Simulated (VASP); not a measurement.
What PBE and HSE06 cost for Na6ZnSb2

The system is a crystal of composition Na6ZnSb2. A run at the HSE06 level (9 atoms, 4×4×2 k mesh) finished in 20 min in VASP, with 4 MPI ranks on an Intel Xeon Platinum 8259CL (Cascade Lake).

Cell: 9 atoms, space group C2/m, edges of 5.473, 5.733 and 9.315 Å, angles of 82.9°, 90° and 118.5°, 28.26 Å³ per atom. Single point with forces and stress, run with VASP 6.6.1. Settings: plane waves to 400 eV with PAW (Na_pv, Sb, Zn); a 4×4×2 k mesh; no spin polarisation. HSE06 (PRECFOCK = Fast) took 20 min with 4 MPI ranks on an Intel Xeon Platinum 8259CL (Cascade Lake). Result: no gap, pressure 0.1 GPa, largest force 0.243 eV/Å.

The time of HSE06 includes a first step with PBE, which took 34 s.

The starting cell is the same as above. Relaxation of cell and atoms, computed with VASP 6.6.1. Settings: plane waves to 500 eV with PAW (Na_pv, Sb, Zn); a 4×4×3 k mesh; no spin polarisation. PBE took 25 min with 1 MPI rank on an AMD EPYC (Zen 5). Result: relaxed volume 29.39 Å³/atom, no gap.

Each step of the HSE06 run was launched with:
    mpirun -np 4 vasp_std > vasp.out

Times are wall-clock times, each measured once on a host shared with other jobs, which makes it rough. Results belong to these settings; their convergence is not shown here.
